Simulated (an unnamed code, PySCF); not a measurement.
# What PBE cost for C6H2F4

C6H2F4 (SMILES Fc1ccc(F)c(F)c1F) has 12 atoms, and is taken here as neutral and with spin multiplicity 1.

Neighbour distances: C–F 1.32 to 1.33 Å, C–C 1.38 to 1.39 Å, C–H 1.08 Å. Single points, computed with the unnamed code. Settings: def2-TZVPP. Hardware for each run: 4 threads of an Arm Neoverse N1.

| Method | Energy (hartree) | Wall time | Notes |
| --- | --- | --- | --- |
| LDA | −624.85174 | 4.3 s |  |
| PBE-D4 | −628.80181 | 7.3 s |  |
| r²SCAN-D4 | −629.15797 | 14 s |  |
| B3LYP-D4 | −629.46069 | 10 s |  |
| PBE0-D4 | −628.80598 | 9.9 s |  |
| ωB97M-V | −629.27703 | 29 s |  |
| B2PLYP | −629.03436 | 29 s | 10 frozen orbitals |

At the same numerical settings on the same kind of machine, r²SCAN-D4 took about 2.0 times as long as PBE-D4, ωB97M-V about 4.0 times and B2PLYP about 4.0 times.

Neighbour distances: C–F 1.32 to 1.33 Å, C–C 1.38 to 1.39 Å, C–H 1.08 Å. NMR calculations, run with PySCF 2.14.0 (with in-house routines). Settings: pcSseg-2 (388 functions); density fitting. Hardware for each run: 2 threads of an AMD EPYC.

| Method | Mean C shielding (ppm) | Mean H shielding (ppm) | HOMO–LUMO gap (eV) |
| --- | --- | --- | --- |
| KT3 | 49.3 | 24.86 | 4.73 |
| B97-2 | 44.0 | 24.63 | 6.37 |

The B2PLYP/def2-TZVPP run was launched with `dft run input.yaml --threads 4 --pin off --max-ram 10240MiB --backend cpu --events-out ev --progress --plain --runs-dir out`.

Times are wall-clock times, each measured once on a host shared with other jobs, which makes it rough. The times of the unnamed code are those of a development build of December 2026. Unless noted, its times include a search for a lower state from other starts. The results hold for the settings shown, and need not be converged.
